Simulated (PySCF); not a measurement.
# Timings for C7H9N: BLYP and PBE0

C7H9N (SMILES N#CC12CCCC1C2) has 17 atoms, and is taken here as neutral and with spin multiplicity 1. An NMR calculation at the PBE0/pcSseg-1 level (181 basis functions) took 26 s in PySCF, on 1 thread of an Arm Neoverse V1. Every run below took under a minute.

Neighbour distances: C–N 1.15 Å, C–C 1.42 to 1.54 Å, C–H 1.08 to 1.09 Å. NMR calculations, run with PySCF 2.14.0 (with in-house routines). Settings: pcSseg-1 (181 functions); density fitting. Each one ran with 1 thread of an Arm Neoverse V1.

| Method | Mean C shielding (ppm) | Mean H shielding (ppm) | HOMO–LUMO gap (eV) | Wall time | Notes |
| --- | --- | --- | --- | --- | --- |
| BLYP | 136.3 | 30.17 | 6.68 | 38 s |  |
| PBE0 | 146.6 | 30.11 | 8.98 | 26 s | also field gradients |

No cost ratio is given, since the runs differ in settings.

Each time is the wall time of a single run on a shared host, where other jobs can slow it. Results belong to these settings; their convergence is not shown here.
